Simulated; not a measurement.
# Timings for CrGa47O72: PBEsol and HSE06

The system is a supercell of composition CrGa47O72 with a charge of +1 per cell. A run at the HSE06 level (120 atoms, 1×1×1 shifted k mesh) took 75 s, on one NVIDIA GB200 GPU and 8 threads of an Arm Neoverse V2. Every run below took under five minutes.

Cell: 120 atoms, edges of 12.277, 9.142 and 11.621 Å, angles of 90°, 103.7° and 90°, 10.56 Å³ per atom. Single point with forces, populations and analysis of states, run with an electronic-structure code. Settings: plane waves to 420 eV with PAW; a 1×1×1 shifted k mesh; no spin polarisation; symmetry off. HSE06 took 75 s on one NVIDIA GB200 GPU and 8 threads of an Arm Neoverse V2. Result: gap 2.86 eV, largest force 0.195 eV/Å.

Starting cell: 120 atoms, edges of 12.277, 9.142 and 11.621 Å, angles of 90°, 103.7° and 90°, 10.56 Å³ per atom. Its atoms' positions may differ from those above. Relaxation of the atoms, run with an electronic-structure code. Further output: populations. Settings: plane waves to 420 eV with PAW; a 1×1×1 shifted k mesh; spin-polarised; symmetry off. PBEsol took 9.6 s on one NVIDIA GB200 GPU and 8 threads of an Arm Neoverse V2. Result: gap 0.24 eV, net moment 2.00 μB.

The HSE06 run was launched with `dft run in.yaml --threads 8 --pin off --max-ram 118750MiB --runs-dir r --events-out ev --progress --plain --backend cuda --devices 0, --max-vram 170GiB`.

Times are wall-clock times, each measured once on a shared host, where other jobs can slow it. Other jobs may have used the GPU too. The program was a development build of December 2026, and later builds may differ in speed. With spin, its times can include a search for a lower state. Gaps lie between the cell's highest filled and lowest empty level on the k mesh. The results hold for the settings shown, and need not be converged.
